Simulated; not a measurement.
Timings for Hf5H2: PBE and r²SCAN

The system is a crystal of composition Hf5H2. A run at the r²SCAN level (7 atoms, 14×14×14 k mesh) took 2.7 min, on 1 thread of an Intel Xeon 6975P-C (Granite Rapids). Every run below took under five minutes.

Cell: 7 atoms, space group I4/mmm, edges of 11.839 Å, angles of 164.5°, 164.5° and 21.9°, 16.87 Å³ per atom. Single points with forces and stress, computed with an electronic-structure code. Settings: a 14×14×14 k mesh; no spin polarisation. Hardware for each run: 1 thread of an Intel Xeon 6975P-C (Granite Rapids).

Method  Basis        Gap (eV)  Pressure (GPa)  Largest force (eV/Å)  Wall time  Notes
PBE     PAW, 420 eV  none      0.0             0.001                 4.6 min    also bands on a path, DOS, Bader charges, populations and fields on a grid
r²SCAN  PAW, 500 eV  none      −0.9            0.064                 2.7 min

No ratio is drawn from the two times, since the runs differ in settings.

The r²SCAN run was launched with:
    dft run input.yaml --threads 1 --pin off --max-ram 2560MiB --backend cpu --events-out ev --progress --plain --runs-dir out

Each time is the wall time of a single run on a host shared with other jobs, which makes it rough. The times of the program are those of a development build of December 2026. Results belong to these settings; their convergence is not shown here.
